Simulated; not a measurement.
# AlH3O2F2: results and run times by method

AlH3O2F2 has 8 atoms, and is taken here as neutral and with spin multiplicity 1. A geometry optimisation at the PBE0-D4/6-31G* level (85 basis functions) took 8.9 s, on 2 threads of an AMD EPYC 9B45 (Zen 5).

Neighbour distances at the start: Al–F 1.65 to 1.67 Å, Al–O 1.69 Å, O–H 0.96 to 0.99 Å. No bond of normal length joins AlHOF2 and H2O, which come within 2.12 Å. Geometry optimisation, run with an electronic-structure code. Settings: 6-31G* (85 functions). PBE0-D4 took 8.9 s on 2 threads of an AMD EPYC 9B45 (Zen 5). Result: energy −594.10999 hartree, dipole 4.05 D.

Neighbour distances at the start: Al–F 1.64 to 1.67 Å, Al–O 1.66 Å, O–H 0.94 to 0.97 Å. No bond of normal length joins AlHOF2 and H2O, which come within 2.13 Å. Geometry optimisation, computed with an electronic-structure code. Settings: def2-SVP (89 functions). HF took 17 s on 1 thread of an Arm Neoverse V1. Result: energy −592.16438 hartree, dipole 4.65 D.

The PBE0-D4/6-31G* run was launched with `dft run input.yaml --threads 2 --pin off --max-ram 3072MiB --backend cpu --events-out ev --progress --plain --runs-dir out`.

Times are wall-clock times, each measured once on a host shared with other jobs, which makes it rough. The times of the program are those of a development build of December 2026. Unless noted, its times include a search for a lower state from other starts. Results belong to these settings; their convergence is not shown here.
